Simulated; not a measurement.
# What PBE and CCSD(T) cost for C4H8BN

C4H8BN (SMILES BCC1CC=N1) has 14 atoms, and is taken here as neutral and with spin multiplicity 1. A run at the CCSD(T)/def2-TZVPP level (298 basis functions) took 16 min, on 4 threads of an Arm Neoverse V2.

Neighbour distances include: C–N 1.28 to 1.49 Å, C–C 1.49 to 1.55 Å, B–C 1.55 Å, C–H 1.09 to 1.11 Å. Single points, computed with an electronic-structure code. Each one ran with 4 threads of an Arm Neoverse V2.

| Method | Basis | Energy (hartree) | Correlation energy (hartree) | HOMO–LUMO gap (eV) | Dipole (D) | Wall time | Notes |
| --- | --- | --- | --- | --- | --- | --- | --- |
| PBE-D4 | def2-TZVPP (298 functions) | −236.53063 | – | 3.71 | 2.78 | 3.3 s | also forces |
| r²SCAN-D4 | def2-TZVPP (298 functions) | −236.69932 | – | 4.41 | 2.81 | 6.5 s | also forces |
| B3LYP-D4 | def2-TZVPP (298 functions) | −236.87340 | – | 5.77 | 2.77 | 6.5 s | also forces |
| PBE0-D4 | def2-TZVPP (298 functions) | −236.56141 | – | 6.24 | – | 3.5 s |  |
| ωB97X-V | def2-TZVPP (298 functions) | −236.78325 | – | 10.93 | – | 10 s |  |
| B2PLYP | def2-TZVPP (298 functions) | −236.62884 | – | – | – | 8.5 s | 6 frozen orbitals |
| MP2 | def2-QZVPP (582 functions) | −236.30295 | −1.02002 | – | – | 43 s | 6 frozen orbitals |
| CCSD(T) | def2-TZVPP (298 functions) | −236.32339 | −1.05113 | – | – | 16 min | 6 frozen orbitals |

At the same numerical settings on the same kind of machine, r²SCAN-D4/def2-TZVPP took about 2.0 times as long as PBE-D4/def2-TZVPP, and B3LYP-D4/def2-TZVPP about 2.0 times. No ratio to PBE-D4/def2-TZVPP is drawn for the other higher levels, since the runs differ in settings.

The CCSD(T)/def2-TZVPP run was launched with `dft run in.yaml --threads 4 --pin off --events-out ev --progress --plain --max-ram 10444MiB`.

Each time is the wall time of a single run on a shared host, where other jobs can slow it. The program was a development build of December 2026, and later builds may differ in speed. Unless noted, its times include a search for a lower state from other starts. The results hold for the settings shown, and need not be converged.
